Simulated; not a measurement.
How long does r²SCAN take for C7H7N?

C7H7N (SMILES C#Cc1cccn1C) has 15 atoms, and is taken here as neutral and with spin multiplicity 1. A run at the r²SCAN-D4/def2-SVP level (147 basis functions) finished in 1.9 s, on 4 threads of an Arm Neoverse V1.

Neighbour distances: C–N 1.35 to 1.43 Å, C–C 1.20 to 1.40 Å, C–H 1.05 to 1.09 Å. Single points, run with an electronic-structure code. Each run used 4 threads of an Arm Neoverse V1.

Method     Basis                     Energy (hartree)  Wall time  Notes
r²SCAN-D4  def2-SVP (147 functions)  −325.20044        1.9 s      no search from other starts
HF         STO-3G (47 functions)     −319.53534        0.22 s

No cost ratio is given, since the runs differ in settings.

The r²SCAN-D4/def2-SVP run was launched with:
    dft run input.yaml --threads 4 --pin off --max-ram 7830MiB --events-out events.jsonl --progress --plain --runs-dir runs

Each time is the wall time of a single run on a shared host, where other jobs can slow it. The program was a development build of December 2026, and later builds may differ in speed. Unless noted, its times include a search for a lower state from other starts. The results hold for the settings shown, and need not be converged.
